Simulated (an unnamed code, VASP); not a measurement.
# BBi at 4 levels of theory: results, times and hardware

The system is a crystal of composition BBi. A run at the HSE06 level (2 atoms, 6×6×6 k mesh) took 23 min in VASP, with 1 MPI rank on an AMD EPYC (Zen 4).

Cell: 2 atoms, space group Pm-3m, edges of 3.370 Å, angles of 90°, 19.14 Å³ per atom. Single points, run with VASP 6.6.1. Settings: a 6×6×6 k mesh; no spin polarisation.
- PBE (plane waves to 500 eV with PAW (B, Bi_d)): 7.0 s with 1 MPI rank on an Intel Xeon; no gap, pressure −0.5 GPa
- r²SCAN (plane waves to 550 eV with PAW (B, Bi_d)): 33 s with 1 MPI rank on an Intel Xeon; no gap, pressure −0.8 GPa
- HSE06 (plane waves to 420 eV with PAW (B, Bi_d); also fields on a grid): 23 min with 1 MPI rank on an AMD EPYC (Zen 4); no gap, pressure −2.1 GPa

No ratio to PBE is drawn for r²SCAN or HSE06, since the runs differ in hardware or settings. The times of r²SCAN and HSE06 include a first step with PBE, which took 6.6 s and 5.1 s.

Starting cell: 2 atoms, space group Pm-3m, edges of 3.325 Å, angles of 90°, 18.38 Å³ per atom. Relaxation of cell and atoms, computed with the unnamed code. Further output: fields on a grid. Settings: plane waves to 500 eV with PAW; an 8×8×8 k mesh; no spin polarisation; r²SCAN+rVV10. Result: relaxed volume 18.89 Å³/atom, no gap.

Each step of the HSE06 run was launched with `mpirun -np 1 vasp_std > vasp.out`.

Times are wall-clock times, each measured once on a host shared with other jobs, which makes it rough. Results belong to these settings; their convergence is not shown here.
